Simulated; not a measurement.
# C7H7FO: results and run times by method

C7H7FO (SMILES C#CC1CC(CF)C1=O) has 16 atoms, and is taken here as neutral and with spin multiplicity 1. A run at the CCSD(T)/def2-SVP level (161 basis functions) finished in 4.6 min, on 2 threads of an AMD EPYC (Zen 3). Every run below took under five minutes.

Neighbour distances: C–F 1.37 Å, C–O 1.19 Å, C–C 1.21 to 1.56 Å, C–H 1.07 to 1.10 Å. Single points, computed with an electronic-structure code. Hardware for each run: 2 threads of an AMD EPYC (Zen 3).
- MP2 (def2-TZVPP, 377 functions; 9 frozen orbitals): 60 s; energy −445.11116 hartree, correlation energy −1.58670 hartree
- CCSD(T) (def2-SVP, 161 functions; 9 frozen orbitals): 4.6 min; energy −444.39272 hartree, correlation energy −1.38258 hartree

No cost ratio is given, since the runs differ in settings.

Another geometry was used too. Neighbour distances: C–F 1.37 Å, C–O 1.19 Å, C–C 1.20 to 1.55 Å, C–H 1.05 to 1.10 Å. Single point, computed with an electronic-structure code. Settings: def2-SVP (161 functions); no search from other starts. r²SCAN-D4 took 9.0 s on 2 threads of an AMD EPYC (Zen 3). Result: energy −445.33634 hartree, HOMO–LUMO gap 4.13 eV.

The CCSD(T)/def2-SVP run was launched with `dft run input.yaml --threads 2 --pin off --max-ram 5220MiB --events-out events.jsonl --progress --plain --runs-dir runs`.

Times are wall-clock times, each measured once on a shared host, where other jobs can slow it. The program was a development build of December 2026, and later builds may differ in speed. Unless noted, its times include a search for a lower state from other starts. The results hold for the settings shown, and need not be converged.
